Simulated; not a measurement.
# The cost of calculations on C6H7NO

C6H7NO (SMILES NC1=CC=CC1C=O) has 15 atoms, and is taken here as neutral and with spin multiplicity 1. A run at the r²SCAN-D4/def2-SVP level (147 basis functions) finished in 6.6 s, on 2 threads of an Intel Xeon at 2.5 GHz (Skylake/Cascade Lake). Every run below took under ten seconds.

Neighbour distances include: C–O 1.20 Å, C–N 1.37 Å, C–C 1.34 to 1.51 Å, N–H 1.01 Å. Single points, computed with an electronic-structure code. Each one ran with 2 threads of an Intel Xeon at 2.5 GHz (Skylake/Cascade Lake).

| Method | Basis | Energy (hartree) | HOMO–LUMO gap (eV) | Wall time | Notes |
| --- | --- | --- | --- | --- | --- |
| r²SCAN-D4 | def2-SVP (147 functions) | −362.30996 | 3.29 | 6.6 s | no search from other starts |
| HF | STO-3G (47 functions) | −355.98930 | – | 1.0 s |  |

No ratio is drawn from the two times, since the runs differ in settings.

The r²SCAN-D4/def2-SVP run was launched with `dft run input.yaml --threads 2 --pin off --max-ram 5220MiB --events-out events.jsonl --progress --plain --runs-dir runs`.

Times are wall-clock times, each measured once on a shared host, where other jobs can slow it. The times of the program are those of a development build of December 2026. Unless noted, its times include a search for a lower state from other starts. Results belong to these settings; their convergence is not shown here.
